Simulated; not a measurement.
CH3AlOSi at 6 levels of theory: results, times and hardware

CH3AlOSi (SMILES C#[Si][O][AlH2]) has 7 atoms, and is taken here as neutral and with spin multiplicity 1. A run at the CCSD(T)/def2-TZVPP level (188 basis functions) finished in 39 s, on 2 threads of an Arm Neoverse V2.

Neighbour distances include: Si–O 1.60 Å, Al–O 1.70 Å, Si–C 1.65 Å, Al–H 1.57 Å. Single points, run with an electronic-structure code. Settings: def2-TZVPP (188 functions). Each one ran with 2 threads of an Arm Neoverse V2.

Method     Energy (hartree)  Correlation energy (hartree)  HOMO–LUMO gap (eV)  Wall time  Notes
PBE-D4     −646.63821        –                             –                   1.8 s
r²SCAN-D4  −646.93781        –                             –                   4.2 s
B3LYP-D4   −647.10880        –                             –                   2.2 s
PBE0-D4    −646.68080        –                             3.33                2.6 s
ωB97M-V    −646.97371        –                             –                   10 s
CCSD(T)    −645.96273        −0.64242                      –                   39 s       12 frozen orbitals

With matching settings and hardware, r²SCAN-D4 took about 2.3 times as long as PBE-D4, ωB97M-V about 5.6 times and CCSD(T) about 22 times.

The CCSD(T) run was launched with:
    dft run in.yaml --threads 2 --pin off --events-out ev --progress --plain --max-ram 4352MiB

Times are wall-clock times, each measured once on a host shared with other jobs, which makes it rough. The program was a development build of December 2026, and later builds may differ in speed. Unless noted, its times include a search for a lower state from other starts. The results hold for the settings shown, and need not be converged.
